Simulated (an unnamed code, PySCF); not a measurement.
# CH3NOSi at 13 levels of theory: results, times and hardware

CH3NOSi has 7 atoms, and is taken here as neutral and with spin multiplicity 1. A run at the CCSD(T)/def2-TZVPP level (177 basis functions) took 19 s in the unnamed code, on 4 threads of an Arm Neoverse V1.

Neighbour distances include: Si–O 1.63 Å, Si–C 1.86 Å, C–N 1.15 Å, Si–H 1.47 to 1.48 Å. The geometry need not be a minimum. Single points, run with the unnamed code. Each one ran with 4 threads of an Arm Neoverse V1.

| Method | Basis | Energy (hartree) | Correlation energy (hartree) | HOMO–LUMO gap (eV) | Wall time | Notes |
| --- | --- | --- | --- | --- | --- | --- |
| LDA | def2-TZVPP (177 functions) | −456.97859 | – | – | 0.60 s |  |
| PBE-D4 | def2-TZVPP (177 functions) | −459.15114 | – | – | 0.90 s |  |
| B97M-V | def2-TZVPP (177 functions) | −459.38687 | – | – | 3.7 s |  |
| r²SCAN-D4 | def2-TZVPP (177 functions) | −459.37676 | – | – | 2.0 s |  |
| B3LYP-D4 | def2-TZVPP (177 functions) | −459.52630 | – | – | 1.4 s |  |
| PBE0-D4 | def2-TZVPP (177 functions) | −459.17899 | – | 8.45 | 1.1 s |  |
| ωB97M-V | def2-TZVPP (177 functions) | −459.42408 | – | – | 3.8 s |  |
| PBE-QIDH | def2-TZVPP (177 functions) | −459.06963 | – | – | 2.3 s | 8 frozen orbitals |
| MP2 | def2-QZVPP (331 functions) | −458.75703 | −0.74559 | – | 6.5 s | 8 frozen orbitals |
| RPA@PBE | def2-TZVPP (177 functions) | −459.05299 | −1.10492 | – | 2.0 s | 8 frozen orbitals |
| CCSD(T) | def2-TZVPP (177 functions) | −458.73777 | −0.74302 | – | 19 s | 8 frozen orbitals |

On like hardware and at like settings, PBE-QIDH/def2-TZVPP took about 0.61 times as long as B97M-V/def2-TZVPP, RPA@PBE/def2-TZVPP about 0.54 times and CCSD(T)/def2-TZVPP about 5.1 times. A ratio under one can come from fewer iterations or a quieter host. No ratio to B97M-V/def2-TZVPP is drawn for MP2/def2-QZVPP, since the runs differ in settings.

Another geometry was used too. Neighbour distances include: Si–O 1.65 Å, Si–C 1.87 Å, C–N 1.16 Å, Si–H 1.48 to 1.49 Å. NMR calculations, run with PySCF 2.14.0 (with in-house routines). Settings: pcSseg-2 (193 functions); density fitting. Each run used 1 thread of an Arm Neoverse N1.

| Method | Mean C shielding (ppm) | Mean H shielding (ppm) | HOMO–LUMO gap (eV) |
| --- | --- | --- | --- |
| PBE | 53.3 | 27.44 | 5.95 |
| B3LYP | 51.0 | 27.74 | 7.92 |

The CCSD(T)/def2-TZVPP run was launched with `dft run in.yaml --threads 4 --pin off --events-out ev --progress --plain --max-ram 9574MiB`.

Times are wall-clock times, each measured once on a host shared with other jobs, which makes it rough. The times of the unnamed code are those of a development build of December 2026. Unless noted, its times include a search for a lower state from other starts. Results belong to these settings; their convergence is not shown here.
